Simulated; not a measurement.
# What HF and r²SCAN cost for GaSiSO

GaSiSO (SMILES O=[Si][Ga+][S-]) has 4 atoms, and is taken here as neutral and with spin multiplicity 2. A run at the r²SCAN-D4/def2-SVP level (82 basis functions) needed 3.3 s, on 1 thread of an Intel Xeon 6975P-C (Granite Rapids).

Neighbour distances: Ga–S 2.13 Å, Ga–Si 2.64 Å, Si–O 1.51 Å. Single points, run with an electronic-structure code. Settings: unrestricted. Each run used 1 thread of an Intel Xeon 6975P-C (Granite Rapids).
- r²SCAN-D4 (def2-SVP, 82 functions; no search from other starts): 3.3 s; energy −2687.14845 hartree
- HF (STO-3G, 41 functions): 20 s; energy −2653.59743 hartree

No ratio is drawn from the two times, since the runs differ in settings. ⟨S²⟩ of the unrestricted determinant reaches 2.40, against 0.75 for a pure spin state.

The r²SCAN-D4/def2-SVP run was launched with `dft run input.yaml --threads 1 --pin off --max-ram 2610MiB --events-out events.jsonl --progress --plain --runs-dir runs`.

Each time is the wall time of a single run on a shared host, where other jobs can slow it. The program was a development build of December 2026, and later builds may differ in speed. Unless noted, its times include a search for a lower state from other starts. Results belong to these settings; their convergence is not shown here.
